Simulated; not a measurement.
What HF and r²SCAN cost for C4H10P2Si

C4H10P2Si (SMILES CC1=CC[Si]1(P)P) has 17 atoms, and is taken here as neutral and with spin multiplicity 1. A run at the r²SCAN-D4/def2-SVP level (160 basis functions) took 2.7 s, on 4 threads of an Arm Neoverse V1.

Neighbour distances include: Si–P 2.27 Å, Si–C 1.91 to 1.95 Å, C–C 1.33 to 1.50 Å, P–H 1.38 to 1.39 Å. Single points, computed with an electronic-structure code. Each one ran with 4 threads of an Arm Neoverse V1.

Method     Basis                     Energy (hartree)  Wall time  Notes
r²SCAN-D4  def2-SVP (160 functions)  −1130.02645       2.7 s      no search from other starts
HF         STO-3G (57 functions)     −1114.86394       0.26 s

No ratio is drawn from the two times, since the runs differ in settings.

The r²SCAN-D4/def2-SVP run was launched with:
    dft run input.yaml --threads 4 --pin off --max-ram 7830MiB --events-out events.jsonl --progress --plain --runs-dir runs

Times are wall-clock times, each measured once on a shared host, where other jobs can slow it. The times of the program are those of a development build of December 2026. Unless noted, its times include a search for a lower state from other starts. Results belong to these settings; their convergence is not shown here.
